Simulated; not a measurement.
# Ru4 at 10 levels of theory: results, times and hardware

Ru4 has 4 atoms, and is taken here with a charge of −1 and with spin multiplicity 2. A run at the RPA@PBE/def2-TZVPD level (160 basis functions) finished in 18 s, on 4 threads of an Arm Neoverse V2, building on an earlier run.

Neighbour distances: Ru–Ru 2.31 to 3.37 Å. Single points, run with an electronic-structure code. Settings: unrestricted; no search from other starts. Each one ran with 4 threads of an Arm Neoverse V2.

| Method | Basis | Energy (hartree) | Correlation energy (hartree) | Wall time | Notes |
| --- | --- | --- | --- | --- | --- |
| LDA | def2-TZVPD (160 functions) | −378.99269 | – | 8.5 s | core potential; started from an earlier run |
| PBE-D4 | def2-TZVPD (160 functions) | −379.74090 | – | 19 s | core potential; started from an earlier run |
| r²SCAN-D4 | def2-TZVPD (160 functions) | −379.74935 | – | 45 s | core potential; started from an earlier run; also forces |
| HF | STO-3G (108 functions) | −17590.65588 | – | 48 s |  |
| HSE06-D4 | def2-TZVPD (160 functions) | −379.48335 | – | 23 s | core potential; started from an earlier run |
| PBE0-D4 | def2-TZVPD (160 functions) | −379.48293 | – | 22 s | core potential; started from an earlier run |
| ωB97X-V | def2-TZVPD (160 functions) | −379.26025 | – | 1.7 min | core potential; started from an earlier run |
| B2PLYP | def2-TZVPD (160 functions) | −378.99124 | – | 58 s | no frozen orbitals; core potential; started from an earlier run |
| MP2 | def2-TZVPD (160 functions) | −378.09847 | −1.69161 | 20 s | no frozen orbitals; core potential; started from an earlier run |
| RPA@PBE | def2-TZVPD (160 functions) | −378.81351 | −2.93281 | 18 s | no frozen orbitals; core potential; started from an earlier run |

No ratio to PBE-D4/def2-TZVPD is drawn for the higher levels, because of different settings or a start from an earlier run. The highest filled level lies above zero in at least one run, where the extra charge is then held only by the finite basis. ⟨S²⟩ of the unrestricted determinant reaches 8.29, against 0.75 for a pure spin state.

The RPA@PBE/def2-TZVPD run was launched with `dft run in.yaml --threads 4 --pin off --events-out ev --progress --plain --max-ram 3916MiB`.

Each time is the wall time of a single run on a shared host, where other jobs can slow it. The times of the program are those of a development build of December 2026. The results hold for the settings shown, and need not be converged.
